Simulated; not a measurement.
# Timings for CH3NNa: PBE, CCSD(T) and more

CH3NNa has 6 atoms, and is taken here with a charge of −1 and with spin multiplicity 1. A run at the CCSD(T)/def2-TZVPPD level (160 basis functions) finished in 30 s, on 2 threads of an Arm Neoverse V2. Every run below took under a minute.

Neighbour distances include: Na–N 2.35 Å, Na–C 2.41 Å, C–N 1.30 Å, Na–H 2.06 Å. Single points, computed with an electronic-structure code. Settings: def2-TZVPPD (160 functions). Each run used 2 threads of an Arm Neoverse V2.
- PBE-D4: 1.6 s; energy −256.70474 hartree
- r²SCAN-D4: 3.2 s; energy −256.84845 hartree
- B3LYP-D4: 2.3 s; energy −256.96785 hartree
- PBE0-D4: 1.9 s; energy −256.71869 hartree, HOMO–LUMO gap 3.16 eV
- ωB97M-V: 7.5 s; energy −256.88193 hartree
- CCSD(T) (3 frozen orbitals): 30 s; energy −256.49502 hartree, correlation energy −0.62084 hartree

At the same numerical settings on the same kind of machine, r²SCAN-D4 took about 1.9 times as long as PBE-D4, ωB97M-V about 4.6 times and CCSD(T) about 18 times.

The CCSD(T) run was launched with `dft run in.yaml --threads 2 --pin off --events-out ev --progress --plain --max-ram 4352MiB`.

Times are wall-clock times, each measured once on a shared host, where other jobs can slow it. The times of the program are those of a development build of December 2026. Unless noted, its times include a search for a lower state from other starts. Results belong to these settings; their convergence is not shown here.
